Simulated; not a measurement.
The cost of calculations on CH4FN

CH4FN has 7 atoms, and is taken here with a charge of +1 and with spin multiplicity 2. A run at the CCSD(T)/def2-TZVPP level (149 basis functions) took 57 s, on 2 threads of an Arm Neoverse V2. Every run below took under a minute.

Neighbour distances: C–F 1.41 Å, C–N 1.40 Å, N–H 1.01 Å, C–H 1.09 Å. Single points, computed with an electronic-structure code. Settings: unrestricted. Each run used 2 threads of an Arm Neoverse V2.

Method     Basis                       Energy (hartree)  Correlation energy (hartree)  Wall time  Notes
PBE-D4     def2-TZVPP (149 functions)  −194.58746        –                             3.1 s
r²SCAN-D4  def2-TZVPP (149 functions)  −194.70524        –                             3.8 s
B3LYP-D4   def2-TZVPP (149 functions)  −194.80426        –                             2.9 s
PBE0-D4    def2-TZVPP (149 functions)  −194.59330        –                             2.4 s
ωB97M-V    def2-TZVPP (149 functions)  −194.72311        –                             8.0 s
B2PLYP     def2-TZVPP (149 functions)  −194.66193        –                             2.9 s      3 frozen orbitals
MP2        def2-QZVPP (291 functions)  −194.46249        −0.63358                      29 s       3 frozen orbitals
CCSD(T)    def2-TZVPP (149 functions)  −194.45359        −0.63331                      57 s       3 frozen orbitals

No ratio to PBE-D4/def2-TZVPP is drawn for the higher levels, because of different settings or searches for a lower state.

The CCSD(T)/def2-TZVPP run was launched with:
    dft run in.yaml --threads 2 --pin off --events-out ev --progress --plain --max-ram 4352MiB

Each time is the wall time of a single run on a shared host, where other jobs can slow it. The program was a development build of December 2026, and later builds may differ in speed. Unless noted, its times include a search for a lower state from other starts. Results belong to these settings; their convergence is not shown here.
